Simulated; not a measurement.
The cost of calculations on C3H9FOSi

C3H9FOSi (SMILES CO[Si](C)(C)F) has 15 atoms, and is taken here as neutral and with spin multiplicity 1. A run at the CCSD(T)/def2-SVP level (133 basis functions) needed 19 s, on 4 threads of an Arm Neoverse V1. Every run below took under a minute.

Neighbour distances include: Si–F 1.64 Å, Si–O 1.66 Å, Si–C 1.86 to 1.87 Å, C–O 1.41 Å. Single points, run with an electronic-structure code. Each one ran with 4 threads of an Arm Neoverse V1.

Method   Basis                       Energy (hartree)  Correlation energy (hartree)  HOMO–LUMO gap (eV)  Dipole (D)  Wall time  Notes
PBE0     def2-SVPD (202 functions)   −583.68445        –                             8.67                1.75        5.1 s      also forces
MP2      def2-TZVPP (323 functions)  −583.49364        −1.13699                      –                   –           6.6 s      10 frozen orbitals
CCSD(T)  def2-SVP (133 functions)    −582.87075        −0.97928                      –                   –           19 s       10 frozen orbitals

No ratio to PBE0/def2-SVPD is drawn for MP2/def2-TZVPP or CCSD(T)/def2-SVP, since the runs differ in settings.

Another geometry was used too. Neighbour distances include: Si–F 1.61 Å, Si–O 1.62 Å, Si–C 1.90 Å, C–O 1.40 Å. Single point, run with an electronic-structure code. Settings: def2-SVP (133 functions); no search from other starts. r²SCAN-D4 took 2.6 s on 2 threads of an Arm Neoverse V2. Result: energy −583.91642 hartree, HOMO–LUMO gap 7.76 eV.

The CCSD(T)/def2-SVP run was launched with:
    dft run input.yaml --threads 4 --pin off --max-ram 7830MiB --events-out events.jsonl --progress --plain --runs-dir runs

Times are wall-clock times, each measured once on a host shared with other jobs, which makes it rough. The times of the program are those of a development build of December 2026. Unless noted, its times include a search for a lower state from other starts. The results hold for the settings shown, and need not be converged.
